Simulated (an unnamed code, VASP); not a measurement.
# CoC2N2S2 at 2 levels of theory: results, times and hardware

The system is a slab of composition CoC2N2S2. A run at the r²SCAN+U level (7 atoms, 3×3×1 shifted k mesh) took 12 min in VASP, with 1 MPI rank on an Intel Xeon.

Cell: 7 atoms, edges of 5.616, 5.616 and 16.180 Å, angles of 90°, 90° and 38.7°. Single point with forces, populations and analysis of states, run with the unnamed code. Settings: plane waves to 420 eV with PAW; an 18×18×1 k mesh; spin-polarised PBE on 2 threads of an AMD EPYC 9R45 (Zen 5). Result: gap 0.13 eV, largest force 3.941 eV/Å, net moment 3.00 μB.

The forces show that the atoms are well away from equilibrium.

Another structure of this composition: 7 atoms, edges of 5.724, 6.269 and 13.259 Å, angles of 90°, 90° and 75.7°. Single point with forces, stress and fields on a grid, run with VASP 6.6.1. Settings: plane waves to 580 eV with PAW (C, Co, N, S); a 3×3×1 shifted k mesh; no spin polarisation. r²SCAN+U (U = 1.21 eV on Co) took 12 min with 1 MPI rank on an Intel Xeon. Result: no gap, largest force 5.734 eV/Å.

The forces show that the atoms are well away from equilibrium. The time of r²SCAN+U includes a first step with PBE, which took 4.2 min.

Each step of the r²SCAN+U run was launched with `mpirun -np 1 vasp_std > vasp.out`.

Times are wall-clock times, each measured once on a host shared with other jobs, which makes it rough. The unnamed code was a development build of December 2026. Gaps lie between the cell's highest filled and lowest empty level on the k mesh. The 3×3×1 mesh is coarse, and a denser one would cost more. The results hold for the settings shown, and need not be converged.
